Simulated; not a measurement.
The cost of calculations on C20H16MnN4

C20H16MnN4 has 41 atoms, and is taken here with a charge of +1 and with spin multiplicity 7, which need not be its ground state. A run at the PBE0-D4/def2-TZVP level (885 basis functions) needed 17 s, on one NVIDIA H100 GPU and 2 threads of an AMD EPYC 7R13 (Zen 3). Every run below took under a minute.

Neighbour distances: Mn–N 2.10 Å, C–N 1.35 to 1.36 Å, C–C 1.39 to 1.48 Å, C–H 1.09 to 1.10 Å. Single points, run with an electronic-structure code. Settings: def2-TZVP (885 functions); unrestricted; no search from other starts; density fitting. Hardware for each run: one NVIDIA H100 GPU and 2 threads of an AMD EPYC 7R13 (Zen 3).

Method     Energy (hartree)  Wall time  Notes
PBE-D4     −2140.63011       9.5 s      started from an earlier run
r²SCAN-D4  −2141.49380       11 s       started from an earlier run
PBE0-D4    −2140.70518       17 s

No ratio to PBE-D4 is drawn for r²SCAN-D4 or PBE0-D4, because of different settings or a start from an earlier run.

The PBE0-D4 run was launched with:
    dft run in.yaml --threads 2 --pin off --events-out ev --progress --plain --max-ram 22528MiB --backend cuda --devices 0, --max-vram 18GiB

Times are wall-clock times, each measured once on a shared host, where other jobs can slow it. Other jobs may have used the GPU too. The program was a development build of December 2026, and later builds may differ in speed. Results belong to these settings; their convergence is not shown here.
